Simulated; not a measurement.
# Ge3F4 at 3 levels of theory: results, times and hardware

Ge3F4 has 7 atoms, and is taken here as neutral and with spin multiplicity 1. A run at the PBE0-D4/def2-TZVPD level (322 basis functions) took 16 s, on 4 threads of an Arm Neoverse V2. Every run below took under a minute.

Neighbour distances: Ge–Ge 2.52 to 2.73 Å, Ge–F 1.85 to 1.86 Å. Single points, run with an electronic-structure code. Settings: def2-TZVPD (322 functions); no search from other starts. Hardware for each run: 4 threads of an Arm Neoverse V2.

| Method | Energy (hartree) | HOMO–LUMO gap (eV) | Wall time | Notes |
| --- | --- | --- | --- | --- |
| BLYP-D4 | −6630.89406 | – | 7.5 s | started from an earlier run |
| PBE-D4 | −6629.39921 | – | 6.0 s | started from an earlier run |
| PBE0-D4 | −6629.51779 | 1.44 | 16 s |  |

No ratio to PBE-D4 is drawn for PBE0-D4, since the runs differ in settings.

The PBE0-D4 run was launched with `dft run in.yaml --threads 4 --pin off --events-out ev --progress --plain --max-ram 4787MiB`.

Times are wall-clock times, each measured once on a shared host, where other jobs can slow it. The times of the program are those of a development build of December 2026. The results hold for the settings shown, and need not be converged.
